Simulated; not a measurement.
# How long does MP2 take for CH4NO?

CH4NO has 7 atoms, and is taken here with a charge of −1 and with spin multiplicity 3, which need not be its ground state. A run at the MP2/def2-QZVPPD level (321 basis functions) finished in 7.8 min, on 4 threads of an AMD EPYC (Zen 3). Every run below took under ten minutes.

Neighbour distances: C–O 1.33 Å, C–N 1.44 Å, N–H 1.02 Å, C–H 1.11 to 1.13 Å. Single points, run with an electronic-structure code. Settings: unrestricted. Each one ran with 4 threads of an AMD EPYC (Zen 3).

| Method | Basis | Energy (hartree) | Correlation energy (hartree) | Wall time | Notes |
| --- | --- | --- | --- | --- | --- |
| LDA | def2-TZVPPD | −169.08665 | – | 25 s |  |
| PBE-D4 | def2-TZVPPD | −170.25696 | – | 40 s |  |
| r²SCAN-D4 | def2-TZVPPD | −170.35242 | – | 56 s |  |
| B3LYP-D4 | def2-TZVPPD | −170.45522 | – | 37 s |  |
| PBE0-D4 | def2-SVPD (95 functions) | −170.04464 | – | 19 s |  |
| ωB97M-V | def2-TZVPPD | −170.36253 | – | 2.2 min |  |
| B2PLYP | def2-TZVPPD | −170.30507 | – | 96 s | 3 frozen orbitals |
| MP2 | def2-QZVPPD (321 functions) | −170.10998 | −0.63290 | 7.8 min | 3 frozen orbitals |
| CCSD(T) | def2-TZVPPD | −170.11188 | −0.65144 | 6.7 min | 3 frozen orbitals |

No ratio to PBE-D4/def2-TZVPPD is drawn for the higher levels, because of different settings or searches for a lower state.

The MP2/def2-QZVPPD run was launched with `dft run input.yaml --threads 4 --pin off --max-ram 10240MiB --backend cpu --events-out ev --progress --plain --runs-dir out`.

Each time is the wall time of a single run on a shared host, where other jobs can slow it. The times of the program are those of a development build of December 2026. Unless noted, its times include a search for a lower state from other starts. Results belong to these settings; their convergence is not shown here.
